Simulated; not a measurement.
# Timings for C4H5F3Si: r²SCAN, CCSD(T) and more

C4H5F3Si (SMILES C#CC([SiH3])C(F)(F)F) has 13 atoms, and is taken here as neutral and with spin multiplicity 1. A run at the CCSD(T)/def2-SVP level (141 basis functions) finished in 97 s, on 2 threads of an Intel Xeon at 2.5 GHz (Skylake/Cascade Lake).

Neighbour distances include: Si–C 1.93 Å, C–F 1.34 to 1.35 Å, C–C 1.21 to 1.52 Å, Si–H 1.48 to 1.49 Å. Single points, computed with an electronic-structure code. Hardware for each run: 2 threads of an Intel Xeon at 2.5 GHz (Skylake/Cascade Lake).

| Method | Basis | Energy (hartree) | Correlation energy (hartree) | Wall time | Notes |
| --- | --- | --- | --- | --- | --- |
| MP2 | def2-TZVPP (329 functions) | −743.27097 | −1.49264 | 37 s | 12 frozen orbitals |
| CCSD(T) | def2-SVP (141 functions) | −742.38019 | −1.25053 | 97 s | 12 frozen orbitals |

No ratio is drawn from the two times, since the runs differ in settings.

Another geometry was used too. Neighbour distances include: Si–C 1.93 Å, C–F 1.34 to 1.35 Å, C–C 1.20 to 1.51 Å, Si–H 1.46 Å. Single point, run with an electronic-structure code. Settings: def2-SVP (141 functions); no search from other starts. r²SCAN-D4 took 6.0 s on 2 threads of an Intel Xeon at 2.5 GHz (Skylake/Cascade Lake). Result: energy −743.70887 hartree, HOMO–LUMO gap 6.75 eV.

The CCSD(T)/def2-SVP run was launched with `dft run input.yaml --threads 2 --pin off --max-ram 5220MiB --events-out events.jsonl --progress --plain --runs-dir runs`.

Each time is the wall time of a single run on a host shared with other jobs, which makes it rough. The times of the program are those of a development build of December 2026. Unless noted, its times include a search for a lower state from other starts. Results belong to these settings; their convergence is not shown here.
